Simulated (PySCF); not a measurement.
# Gd2N2H8O4 at 4 levels of theory: results, times and hardware

Gd2N2H8O4 has 16 atoms, and is taken here as neutral and with spin multiplicity 1. A run at the TPSS level (190 basis functions) finished in 27 s in PySCF, on 4 threads of an Arm Neoverse V1, building on an earlier run. Every run below took under a minute.

Neighbour distances: Gd–Gd 3.13 Å, Gd–O 2.57 Å, Gd–N 2.10 Å, O–H 0.96 to 0.97 Å. Single points with forces, run with PySCF 2.14.0. Settings: Gd lcecp-1-SVP with ECP53, N def2-SVP, O def2-SVP, H def2-SVP (190 functions); density fitting; 7 f electrons in the core, outside the multiplicity; started from an earlier run. Hardware for each run: 4 threads of an Arm Neoverse V1.
- BP86: 18 s; energy −486.91221 hartree, HOMO–LUMO gap 0.85 eV
- revPBE: 17 s; energy −486.72060 hartree, HOMO–LUMO gap 0.66 eV
- TPSS: 27 s; energy −486.81223 hartree, HOMO–LUMO gap 0.75 eV
- HF: 10 s; energy −483.59919 hartree, HOMO–LUMO gap 5.93 eV

No ratio to BP86 is drawn for TPSS, because of a start from an earlier run.

The TPSS run was launched with `OMP_NUM_THREADS=4 python run.py`.

Times are wall-clock times, each measured once on a shared host, where other jobs can slow it. The results hold for the settings shown, and need not be converged.
